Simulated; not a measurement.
# How long does r²SCAN take for BeAlSbHF?

BeAlSbHF has 5 atoms, and is taken here as neutral and with spin multiplicity 3, which need not be its ground state. A run at the r²SCAN-D4/def2-SVP level (72 basis functions) finished in 4.5 s, on 1 thread of an Arm Neoverse V1. Every run below took under ten seconds.

Neighbour distances: Al–Sb 2.64 Å, Al–F 1.68 Å, Be–Al 2.26 Å, Be–H 1.30 Å. Single points, computed with an electronic-structure code. Settings: unrestricted. Hardware for each run: 1 thread of an Arm Neoverse V1.
- r²SCAN-D4 (def2-SVP, 72 functions; no search from other starts; core potential): 4.5 s; energy −597.73822 hartree
- HF (STO-3G, 47 functions): 1.8 s; energy −6603.49004 hartree

No ratio is drawn from the two times, since the runs differ in settings.

The r²SCAN-D4/def2-SVP run was launched with `dft run input.yaml --threads 1 --pin off --max-ram 2610MiB --events-out events.jsonl --progress --plain --runs-dir runs`.

Times are wall-clock times, each measured once on a host shared with other jobs, which makes it rough. The times of the program are those of a development build of December 2026. Unless noted, its times include a search for a lower state from other starts. Results belong to these settings; their convergence is not shown here.
